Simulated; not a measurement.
# How long does CCSD(T) take for C5H5FO3?

C5H5FO3 (SMILES O=C(O)C1=C(F)CCO1) has 14 atoms, and is taken here as neutral and with spin multiplicity 1. A run at the CCSD(T)/def2-SVP level (151 basis functions) took 61 s, on 4 threads of an Arm Neoverse V1.

Neighbour distances include: C–F 1.32 Å, C–O 1.21 to 1.45 Å, C–C 1.35 to 1.54 Å, O–H 0.97 Å. Single points, run with an electronic-structure code. Each one ran with 4 threads of an Arm Neoverse V1.

| Method | Basis | Energy (hartree) | Correlation energy (hartree) | Wall time | Notes |
| --- | --- | --- | --- | --- | --- |
| MP2 | def2-TZVPP (349 functions) | −518.19278 | −1.73344 | 12 s | 9 frozen orbitals |
| CCSD(T) | def2-SVP (151 functions) | −517.31205 | −1.46728 | 61 s | 9 frozen orbitals |

No ratio is drawn from the two times, since the runs differ in settings.

Another geometry was used too. Neighbour distances include: C–F 1.33 Å, C–O 1.20 to 1.43 Å, C–C 1.34 to 1.54 Å, O–H 0.97 Å. Single point, run with an electronic-structure code. Settings: def2-SVP (151 functions); no search from other starts. r²SCAN-D4 took 2.1 s on 4 threads of an Arm Neoverse V1. Result: energy −518.37926 hartree.

The CCSD(T)/def2-SVP run was launched with `dft run input.yaml --threads 4 --pin off --max-ram 7830MiB --events-out events.jsonl --progress --plain --runs-dir runs`.

Times are wall-clock times, each measured once on a shared host, where other jobs can slow it. The program was a development build of December 2026, and later builds may differ in speed. Unless noted, its times include a search for a lower state from other starts. Results belong to these settings; their convergence is not shown here.
